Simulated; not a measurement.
# How long does CCSD(T) take for C2H7BTe?

C2H7BTe has 11 atoms, and is taken here as neutral and with spin multiplicity 1. A run at the CCSD(T)/def2-TZVPP level (241 basis functions) needed 3.0 min, on 4 threads of an Arm Neoverse V2.

Neighbour distances include: C–Te 2.22 Å, B–Te 2.42 Å, C–C 1.51 Å, B–C 1.54 Å. Single points, computed with an electronic-structure code. Settings: core potential. Each one ran with 4 threads of an Arm Neoverse V2.

| Method | Basis | Energy (hartree) | Correlation energy (hartree) | HOMO–LUMO gap (eV) | Dipole (D) | Wall time | Notes |
| --- | --- | --- | --- | --- | --- | --- | --- |
| PBE-D4 | def2-TZVPP (241 functions) | −373.15991 | – | 4.03 | 1.98 | 2.4 s | also forces |
| r²SCAN-D4 | def2-TZVPP (241 functions) | −373.35690 | – | 4.46 | 1.93 | 4.8 s | also forces |
| B3LYP-D4 | def2-TZVPP (241 functions) | −373.43522 | – | 5.41 | 1.86 | 4.4 s | also forces |
| PBE0-D4 | def2-TZVPP (241 functions) | −373.20034 | – | 5.86 | – | 2.8 s |  |
| ωB97X-V | def2-TZVPP (241 functions) | −373.27423 | – | 10.01 | – | 7.5 s |  |
| B2PLYP | def2-TZVPP (241 functions) | −373.03443 | – | – | – | 6.0 s | 7 frozen orbitals |
| MP2 | def2-QZVPP (463 functions) | −372.64314 | −1.12716 | – | – | 22 s | 7 frozen orbitals |
| CCSD(T) | def2-TZVPP (241 functions) | −372.49266 | −0.98370 | – | – | 3.0 min | 7 frozen orbitals |

With matching settings and hardware, r²SCAN-D4/def2-TZVPP took about 2.0 times as long as PBE-D4/def2-TZVPP, and B3LYP-D4/def2-TZVPP about 1.8 times. No ratio to PBE-D4/def2-TZVPP is drawn for the other higher levels, since the runs differ in settings.

The CCSD(T)/def2-TZVPP run was launched with `dft run in.yaml --threads 4 --pin off --events-out ev --progress --plain --max-ram 10444MiB`.

Each time is the wall time of a single run on a shared host, where other jobs can slow it. The times of the program are those of a development build of December 2026. Unless noted, its times include a search for a lower state from other starts. Results belong to these settings; their convergence is not shown here.
